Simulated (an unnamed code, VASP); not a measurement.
# How long does HSE06 take for InAl3Sb4?

The system is a crystal of composition InAl3Sb4. A run at the HSE06 level (8 atoms, 4×2×2 k mesh) needed 58 s in the unnamed code, on 4 threads of an AMD EPYC 9R45 (Zen 5).

Cell: 8 atoms, space group Amm2, edges of 4.434, 7.675 and 7.675 Å, angles of 70.6°, 90° and 90°, 30.79 Å³ per atom. Single points with forces, stress and bands on a path, computed with the unnamed code. Settings: no spin polarisation. Each run used 4 threads of an AMD EPYC 9R45 (Zen 5).

| Method | Basis | k mesh | Gap (eV) | Pressure (GPa) | Largest force (eV/Å) | Wall time | Notes |
| --- | --- | --- | --- | --- | --- | --- | --- |
| PBE | PAW, 420 eV | 6×4×4 | 0.85 | 1.3 | 0.059 | 6.5 s |  |
| r²SCAN | PAW, 500 eV | 6×4×4 | 1.16 | 0.0 | 0.000 | 7.1 s | also fields on a grid |
| HSE06 | PAW, 420 eV | 4×2×2 | 1.46 | −0.2 | 0.047 | 58 s | also fields on a grid |
| PBE0 | PAW, 420 eV | 4×2×2 | 2.09 | −0.3 | 0.042 | 55 s | also fields on a grid |

No ratio to PBE is drawn for r²SCAN, HSE06 or PBE0, since the runs differ in settings.

Starting cell: 8 atoms, space group Amm2, edges of 4.472, 7.740 and 7.740 Å, angles of 70.6°, 90° and 90°, 31.59 Å³ per atom. Relaxation of cell and atoms, computed with VASP 6.6.1. Settings: plane waves to 550 eV with PAW (Al, In_d, Sb); a 6×4×4 k mesh; no spin polarisation. Result: relaxed volume 30.87 Å³/atom, gap 1.15 eV.

The HSE06 run was launched with `dft run input.yaml --threads 4 --pin off --max-ram 6451MiB --backend cpu --events-out ev --progress --plain --runs-dir out`.

Each time is the wall time of a single run on a shared host, where other jobs can slow it. The unnamed code was a development build of December 2026, and later builds may differ in speed. Gaps are read on the k mesh, which can miss the band edges. The results hold for the settings shown, and need not be converged.
